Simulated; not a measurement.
# GaSiH7O4: results and run times by method

GaSiH7O4 has 13 atoms, and is taken here as neutral and with spin multiplicity 1. A run at the r²SCAN-D4/def2-SVP level (141 basis functions) finished in 1.8 s, on 2 threads of an Intel Xeon 6975P-C (Granite Rapids). Every run below took under ten seconds.

Neighbour distances include: Ga–Si 2.70 Å, Ga–O 1.72 to 2.07 Å, Si–O 1.59 to 1.76 Å, Ga–H 1.50 Å. No bond of normal length joins GaSiH5O3 and H2O, which come within 2.41 Å. Single points, run with an electronic-structure code. Each one ran with 2 threads of an Intel Xeon 6975P-C (Granite Rapids).
- r²SCAN-D4 (def2-SVP, 141 functions; no search from other starts): 1.8 s; energy −2518.83884 hartree, HOMO–LUMO gap 7.08 eV
- HF (STO-3G, 54 functions): 0.30 s; energy −2485.98380 hartree

No cost ratio is given, since the runs differ in settings.

The r²SCAN-D4/def2-SVP run was launched with `dft run input.yaml --threads 2 --pin off --max-ram 6090MiB --events-out events.jsonl --progress --plain --runs-dir runs`.

Each time is the wall time of a single run on a host shared with other jobs, which makes it rough. The program was a development build of December 2026, and later builds may differ in speed. Unless noted, its times include a search for a lower state from other starts. Results belong to these settings; their convergence is not shown here.
